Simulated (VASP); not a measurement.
# Timings for Ga: PBEsol, HSE06 and more

The system is a periodic cell of composition Ga. A run at the HSE06 level (1 atom, 1×1×1 k mesh) finished in 55 min in VASP, with 1 MPI rank on a virtual AMD Turin.

Cell: 1 atom, edges of 14.000, 14.400 and 14.800 Å, angles of 90°. Single points with populations, computed with VASP 6.6.1. Settings: a 1×1×1 k mesh; spin-polarised; symmetry off.
- PBEsol (plane waves to 520 eV with PAW (Ga_d); also fields on a grid): 8.0 min with 1 MPI rank on an Intel Xeon 6975P-C (Granite Rapids); no gap, net moment 1.00 μB
- revPBE (plane waves to 520 eV with PAW (Ga_d); also fields on a grid): 5.4 min with 1 MPI rank on an Intel Xeon 6975P-C (Granite Rapids); no gap, net moment 1.00 μB
- HSE06 (plane waves to 400 eV with PAW (Ga_d)): 55 min with 1 MPI rank on a virtual AMD Turin; gap 1.13 eV, net moment 1.00 μB
- PBE0 (plane waves to 400 eV with PAW (Ga_d); also fields on a grid): 36 min with 1 MPI rank on a virtual AMD Turin; gap 1.89 eV, net moment 1.00 μB

No ratio to PBEsol is drawn for HSE06 or PBE0, since the runs differ in hardware and settings. The times of HSE06 and PBE0 include a first step with PBE, which took 6.0 min and 6.4 min. A busy host probably lengthened the runs of revPBE, HSE06 and PBE0.

Each step of the HSE06 run was launched with `mpirun -np 1 vasp_gam > vasp.out`.

Times are wall-clock times, each measured once on a host shared with other jobs, which makes it rough. Gaps lie between the cell's highest filled and lowest empty level on the k mesh. Results belong to these settings; their convergence is not shown here.
